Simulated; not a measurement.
Al4P4: results and run times by method

Al4P4 has 8 atoms, and is taken here with a charge of −1 and with spin multiplicity 2. A run at the PBE0-D4/def2-TZVP level (296 basis functions) took 66 s, on 4 threads of an Arm Neoverse N1. Every run below took under five minutes.

Neighbour distances: Al–P 2.22 Å, Al–Al 2.84 Å. Single points, computed with an electronic-structure code. Settings: def2-TZVP (296 functions); unrestricted; no search from other starts. Each one ran with 4 threads of an Arm Neoverse N1.

Method     Energy (hartree)  Wall time  Notes
PBE-D4     −2334.29292       18 s       started from an earlier run
r²SCAN-D4  −2335.23149       47 s       started from an earlier run
PBE0-D4    −2334.47849       66 s

No ratio to PBE-D4 is drawn for r²SCAN-D4 or PBE0-D4, because of different settings or a start from an earlier run.

The PBE0-D4 run was launched with:
    dft run in.yaml --threads 4 --pin off --events-out ev --progress --plain --max-ram 6963MiB

Times are wall-clock times, each measured once on a host shared with other jobs, which makes it rough. The times of the program are those of a development build of December 2026. The results hold for the settings shown, and need not be converged.
